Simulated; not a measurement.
# How long does HSE06 take for Li31CCl32?

The system is a supercell of composition Li31CCl32. A run at the HSE06 level (64 atoms, 1×1×1 shifted k mesh) took 21 s, on one NVIDIA GB200 GPU and 8 threads of an Arm Neoverse V2. Every run below took under a minute.

Cell: 64 atoms, edges of 10.133 Å, angles of 90°, 16.26 Å³ per atom. Single point with forces, populations and analysis of states, run with an electronic-structure code. Settings: plane waves to 420 eV with PAW; a 1×1×1 shifted k mesh; spin-polarised; symmetry off. HSE06 took 21 s on one NVIDIA GB200 GPU and 8 threads of an Arm Neoverse V2. Result: largest force 0.085 eV/Å.

At one k point in this cell, the results of HSE06 may be off.

Starting cell: 64 atoms, edges of 10.133 Å, angles of 90°, 16.26 Å³ per atom. Its atoms' positions may differ from those above. Relaxation of the atoms, run with an electronic-structure code. Further output: populations. Settings: plane waves to 420 eV with PAW; a 1×1×1 shifted k mesh; spin-polarised; symmetry off. PBEsol took 7.9 s on one NVIDIA GB200 GPU and 8 threads of an Arm Neoverse V2. Result: gap 1.68 eV, net moment 1.00 μB.

The HSE06 run was launched with `dft run in.yaml --threads 8 --pin off --max-ram 118750MiB --runs-dir r --events-out ev --progress --plain --backend cuda --devices 0, --max-vram 170GiB`.

Times are wall-clock times, each measured once on a host shared with other jobs, which makes it rough. Other jobs may have used the GPU too. The program was a development build of December 2026, and later builds may differ in speed. With spin, its times can include a search for a lower state. Gaps lie between the cell's highest filled and lowest empty level on the k mesh. The results hold for the settings shown, and need not be converged.
